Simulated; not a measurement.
# Timings for C4H8Na: HF and r²SCAN

C4H8Na has 13 atoms, and is taken here with a charge of +1 and with spin multiplicity 1. A run at the r²SCAN-D4/def2-SVP level (111 basis functions) finished in 3.9 s, on 2 threads of an Intel Xeon at 2.5 GHz (Skylake/Cascade Lake).

Neighbour distances: Na–C 2.51 to 2.97 Å, C–C 1.34 to 1.50 Å, C–H 1.09 Å. Single points, run with an electronic-structure code. Hardware for each run: 2 threads of an Intel Xeon at 2.5 GHz (Skylake/Cascade Lake).

| Method | Basis | Energy (hartree) | Wall time | Notes |
| --- | --- | --- | --- | --- |
| r²SCAN-D4 | def2-SVP (111 functions) | −319.02607 | 3.9 s | no search from other starts |
| HF | STO-3G (37 functions) | −314.05395 | 0.56 s |  |

No cost ratio is given, since the runs differ in settings.

The r²SCAN-D4/def2-SVP run was launched with `dft run input.yaml --threads 2 --pin off --max-ram 4350MiB --events-out events.jsonl --progress --plain --runs-dir runs`.

Each time is the wall time of a single run on a host shared with other jobs, which makes it rough. The times of the program are those of a development build of December 2026. Unless noted, its times include a search for a lower state from other starts. The results hold for the settings shown, and need not be converged.
